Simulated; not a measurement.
# What r²SCAN and CCSD(T) cost for CCl3F3Si

CCl3F3Si (SMILES FC(Cl)(Cl)[Si](F)(F)Cl) has 8 atoms, and is taken here as neutral and with spin multiplicity 1. A run at the CCSD(T)/def2-SVP level (128 basis functions) finished in 33 s, on 2 threads of an Arm Neoverse V1.

Neighbour distances include: Si–Cl 2.02 Å, C–Cl 1.78 Å, Si–F 1.60 Å, Si–C 1.91 Å. Single points, computed with an electronic-structure code. Each run used 2 threads of an Arm Neoverse V1.

| Method | Basis | Energy (hartree) | Correlation energy (hartree) | Wall time | Notes |
| --- | --- | --- | --- | --- | --- |
| MP2 | def2-TZVPP (292 functions) | −2005.57580 | −1.58366 | 15 s | 24 frozen orbitals |
| CCSD(T) | def2-SVP (128 functions) | −2004.21302 | −1.24433 | 33 s | 24 frozen orbitals |

No cost ratio is given, since the runs differ in settings.

Another geometry was used too. Neighbour distances include: Si–Cl 1.95 Å, C–Cl 1.79 Å, Si–F 1.59 Å, Si–C 1.94 Å. Single point, computed with an electronic-structure code. Settings: def2-SVP (128 functions); no search from other starts. r²SCAN-D4 took 3.6 s on 2 threads of an Arm Neoverse V1. Result: energy −2006.85160 hartree, HOMO–LUMO gap 6.77 eV.

The CCSD(T)/def2-SVP run was launched with `dft run input.yaml --threads 2 --pin off --max-ram 6090MiB --events-out events.jsonl --progress --plain --runs-dir runs`.

Each time is the wall time of a single run on a host shared with other jobs, which makes it rough. The program was a development build of December 2026, and later builds may differ in speed. Unless noted, its times include a search for a lower state from other starts. Results belong to these settings; their convergence is not shown here.
